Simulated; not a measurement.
# Timings for In12As12H30: PBE and PBE0

In12As12H30 has 54 atoms, and is taken here with a charge of −1 and with spin multiplicity 2. A run at the PBE0-D4/def2-SVP level (846 basis functions) finished in 33 s, on one NVIDIA H100 GPU and 11 threads of an AMD EPYC 7R13 (Zen 3). Every run below took under a minute.

Neighbour distances: In–As 2.62 to 2.76 Å, In–H 1.74 to 1.75 Å, As–H 1.53 Å. Single points, run with an electronic-structure code. Settings: def2-SVP (846 functions); unrestricted; no search from other starts; density fitting; core potential. Each run used one NVIDIA H100 GPU and 11 threads of an AMD EPYC 7R13 (Zen 3).
- PBE-D4 (started from an earlier run): 16 s; energy −29123.45687 hartree
- PBE0-D4: 33 s; energy −29124.28385 hartree

No ratio is drawn from the two times, since the runs differ in settings.

The PBE0-D4 run was launched with `dft run in.yaml --threads 11 --pin off --events-out ev --progress --plain --max-ram 174080MiB --backend cuda --devices 0, --max-vram 75GiB`.

Times are wall-clock times, each measured once on a shared host, where other jobs can slow it. The program was a development build of December 2026, and later builds may differ in speed. Results belong to these settings; their convergence is not shown here.
